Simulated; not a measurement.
What PBE and CCSD(T) cost for VSi

VSi has 2 atoms, and is taken here as neutral and with spin multiplicity 2. A run at the CCSD(T)/def2-TZVPP level (106 basis functions) needed 58 s, on one NVIDIA H100 GPU and 2 threads of an AMD EPYC 7R13 (Zen 3). Every run below took under five minutes.

Neighbour distances: V–Si 2.38 Å. Single points, computed with an electronic-structure code. Settings: def2-TZVPP (106 functions); unrestricted.

Method   Energy (hartree)  Correlation energy (hartree)  Dipole (D)  Wall time  Hardware                                            Notes
PBE      −1232.97390       –                             –           83 s       1 × NVIDIA H100 + 2 threads, AMD EPYC 7R13 (Zen 3)
revPBE   −1233.19385       –                             –           87 s       1 × NVIDIA H100 + 2 threads, AMD EPYC 7R13 (Zen 3)
r²SCAN   −1233.29046       –                             3.08        2.2 min    1 × NVIDIA H100 + 2 threads, AMD EPYC 7R13 (Zen 3)  also forces
HF       −1231.76185       –                             –           39 s       1 thread, AMD EPYC 7R13 (Zen 3)
B3LYP    −1233.37750       –                             –           64 s       1 × NVIDIA H100 + 2 threads, AMD EPYC 7R13 (Zen 3)
PBE0     −1233.01016       –                             3.26        81 s       1 × NVIDIA H100 + 2 threads, AMD EPYC 7R13 (Zen 3)  also forces
ωB97M-V  −1233.24597       –                             4.20        75 s       1 × NVIDIA H100 + 2 threads, AMD EPYC 7R13 (Zen 3)  also forces
B2PLYP   −1232.94662       –                             –           49 s       1 × NVIDIA H100 + 2 threads, AMD EPYC 7R13 (Zen 3)  14 frozen orbitals
RPA@PBE  −1232.05348       −0.44144                      –           63 s       1 × NVIDIA H100 + 2 threads, AMD EPYC 7R13 (Zen 3)  14 frozen orbitals

No ratio to PBE is drawn for the higher levels, because of different settings or searches for a lower state. ⟨S²⟩ of the unrestricted determinant reaches 3.48, against 0.75 for a pure spin state.

Another geometry was used too. Neighbour distances: V–Si 2.41 Å. Single point, computed with an electronic-structure code. Settings: def2-TZVPP (106 functions); unrestricted. CCSD(T) (14 frozen orbitals) took 58 s on one NVIDIA H100 GPU and 2 threads of an AMD EPYC 7R13 (Zen 3). Result: energy −1231.93277 hartree, correlation energy −0.16908 hartree.

⟨S²⟩ of the unrestricted determinant reaches 3.49, against 0.75 for a pure spin state. The T1 diagnostic reaches 0.070, so coupled cluster is less dependable here than usual.

The CCSD(T) run was launched with:
    dft run in.yaml --threads 2 --pin off --events-out ev --progress --plain --max-ram 24576MiB --backend cuda --devices 0, --max-vram 18GiB

Each time is the wall time of a single run on a host shared with other jobs, which makes it rough. Other jobs may have used the GPU too. The program was a development build of December 2026, and later builds may differ in speed. Unless noted, its times include a search for a lower state from other starts. Results belong to these settings; their convergence is not shown here.
